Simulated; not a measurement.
# Timings for B12GeN11: r²SCAN and HSE06

The system is a supercell of composition B12GeN11 with a charge of −1 per cell. A run at the HSE06 level (24 atoms, 1×1×1 shifted k mesh) took 15 s, on one NVIDIA H100 GPU and 4 threads of an AMD EPYC 7R13 (Zen 3). Every run below took under a minute.

Cell: 24 atoms, edges of 5.099, 5.099 and 7.649 Å, angles of 60°, 5.86 Å³ per atom. Single points with forces, populations and analysis of states, run with an electronic-structure code. Settings: a 1×1×1 shifted k mesh; no spin polarisation; symmetry off.
- r²SCAN (plane waves to 500 eV with PAW): 3.4 s on 4 threads of an AMD EPYC 7R13 (Zen 3); gap 2.39 eV, largest force 0.568 eV/Å
- HSE06 (plane waves to 420 eV with PAW): 15 s on one NVIDIA H100 GPU and 4 threads of an AMD EPYC 7R13 (Zen 3); gap 3.34 eV, largest force 0.190 eV/Å

No ratio is drawn from the two times, since the runs differ in hardware and settings. At one k point in this cell, the results of HSE06 may be off.

The HSE06 run was launched with `dft run in.yaml --threads 4 --pin off --max-ram 42750MiB --runs-dir r --events-out ev --progress --plain --backend cuda --devices 0, --max-vram 37GiB`.

Each time is the wall time of a single run on a shared host, where other jobs can slow it. Other jobs may have used the GPU too. The times of the program are those of a development build of December 2026. Gaps lie between the cell's highest filled and lowest empty level on the k mesh. The 1×1×1 mesh is coarse, and a denser one would cost more. Results belong to these settings; their convergence is not shown here.
